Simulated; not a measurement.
# Zn32PSe31: results and run times by method

The system is a supercell of composition Zn32PSe31 with a charge of +1 per cell. A run at the HSE06 level (64 atoms, 1×1×1 shifted k mesh) finished in 2.4 min, on one NVIDIA GB300 GPU and 8 threads of an Arm Neoverse V2. Every run below took under five minutes.

Cell: 64 atoms, edges of 11.267 Å, angles of 90°, 22.35 Å³ per atom. Single point with forces, populations and analysis of states, computed with an electronic-structure code. Settings: plane waves to 420 eV with PAW; a 1×1×1 shifted k mesh; spin-polarised; symmetry off. HSE06 took 2.4 min on one NVIDIA GB300 GPU and 8 threads of an Arm Neoverse V2. Result: largest force 0.351 eV/Å.

At one k point in this cell, the results of HSE06 may be off.

Starting cell: 64 atoms, edges of 11.267 Å, angles of 90°, 22.35 Å³ per atom. Its atoms' positions may differ from those above. Relaxation of the atoms, computed with an electronic-structure code. Further output: populations. Settings: plane waves to 420 eV with PAW; a 1×1×1 shifted k mesh; spin-polarised; symmetry off. PBEsol took 12 s on one NVIDIA GB300 GPU and 8 threads of an Arm Neoverse V2. Result: gap 0.08 eV, net moment 1.94 μB.

The HSE06 run was launched with `dft run in.yaml --threads 8 --pin off --max-ram 118750MiB --runs-dir r --events-out ev --progress --plain --backend cuda --devices 0,`.

Times are wall-clock times, each measured once on a shared host, where other jobs can slow it. Other jobs may have used the GPU too. The program was a development build of December 2026, and later builds may differ in speed. With spin, its times can include a search for a lower state. Gaps lie between the cell's highest filled and lowest empty level on the k mesh. Results belong to these settings; their convergence is not shown here.
